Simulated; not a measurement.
# C2H2F2N at 12 levels of theory: results, times and hardware

C2H2F2N has 7 atoms, and is taken here with a charge of −1 and with spin multiplicity 1. A run at the CCSD(T)/def2-TZVPPD level (225 basis functions) took 24 s, on 4 threads of a virtual AMD Turin.

Neighbour distances: C–F 1.42 Å, C–N 1.15 Å, C–C 1.46 Å, C–H 1.08 Å. No bond of normal length joins F and C2H2FN, which come within 2.19 Å. Single points, computed with an electronic-structure code. Hardware for each run: 4 threads of a virtual AMD Turin.

| Method | Basis | Energy (hartree) | Correlation energy (hartree) | HOMO–LUMO gap (eV) | Wall time | Notes |
| --- | --- | --- | --- | --- | --- | --- |
| LDA | def2-TZVPPD (225 functions) | −329.58623 | – | – | 0.91 s |  |
| PBE-D4 | def2-TZVPPD (225 functions) | −331.66750 | – | – | 1.6 s |  |
| B97M-V | def2-TZVPPD (225 functions) | −331.92401 | – | – | 4.0 s |  |
| r²SCAN-D4 | def2-TZVPPD (225 functions) | −331.84868 | – | – | 2.0 s |  |
| HF | STO-3G (27 functions) | −325.38637 | – | – | 0.15 s |  |
| B3LYP-D4 | def2-TZVPPD (225 functions) | −332.02267 | – | – | 1.9 s |  |
| PBE0-D4 | def2-TZVPPD (225 functions) | −331.65770 | – | 5.82 | 1.8 s |  |
| ωB97M-V | def2-TZVPPD (225 functions) | −331.91495 | – | – | 4.4 s |  |
| B2PLYP | def2-TZVPPD (225 functions) | −331.80263 | – | – | 4.2 s | 5 frozen orbitals |
| MP2 | def2-QZVPPD (387 functions) | −331.48708 | −1.12488 | – | 11 s | 5 frozen orbitals |
| RPA@PBE | def2-TZVPPD (225 functions) | −331.87674 | −1.59644 | – | 3.3 s | 5 frozen orbitals |
| CCSD(T) | def2-TZVPPD (225 functions) | −331.44319 | −1.09357 | – | 24 s | 5 frozen orbitals |

At the same numerical settings on the same kind of machine, B2PLYP/def2-TZVPPD took about 2.7 times as long as PBE-D4/def2-TZVPPD, RPA@PBE/def2-TZVPPD about 2.1 times and CCSD(T)/def2-TZVPPD about 16 times. No ratio to PBE-D4/def2-TZVPPD is drawn for MP2/def2-QZVPPD, since the runs differ in settings.

The CCSD(T)/def2-TZVPPD run was launched with `dft run in.yaml --threads 4 --pin off --events-out ev --progress --plain --max-ram 9574MiB`.

Each time is the wall time of a single run on a shared host, where other jobs can slow it. The times of the program are those of a development build of December 2026. Unless noted, its times include a search for a lower state from other starts. Results belong to these settings; their convergence is not shown here.
